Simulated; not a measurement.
# CHBSi2: results and run times by method

CHBSi2 (SMILES B1C2=[Si]=[Si]12) has 5 atoms, and is taken here as neutral and with spin multiplicity 1. A run at the CCSD(T)/def2-TZVPP level (160 basis functions) needed 44 s, on 1 thread of an Intel Xeon at 2.5 GHz (Skylake/Cascade Lake).

Neighbour distances include: Si–Si 2.42 Å, Si–C 1.76 to 1.97 Å, B–Si 2.04 Å, B–C 1.42 Å. Single points, run with an electronic-structure code. Each run used 1 thread of an Intel Xeon at 2.5 GHz (Skylake/Cascade Lake).
- PBE0 (def2-TZVPD, 169 functions; also forces): 13 s; energy −642.16114 hartree, HOMO–LUMO gap 3.92 eV, dipole 0.29 D
- CCSD(T) (def2-TZVPP, 160 functions; 12 frozen orbitals): 44 s; energy −641.43743 hartree, correlation energy −0.50317 hartree

No ratio is drawn from the two times, since the runs differ in settings.

The CCSD(T)/def2-TZVPP run was launched with `dft run input.yaml --threads 1 --pin off --max-ram 2610MiB --events-out events.jsonl --progress --plain --runs-dir runs`.

Times are wall-clock times, each measured once on a host shared with other jobs, which makes it rough. The times of the program are those of a development build of December 2026. Unless noted, its times include a search for a lower state from other starts. Results belong to these settings; their convergence is not shown here.
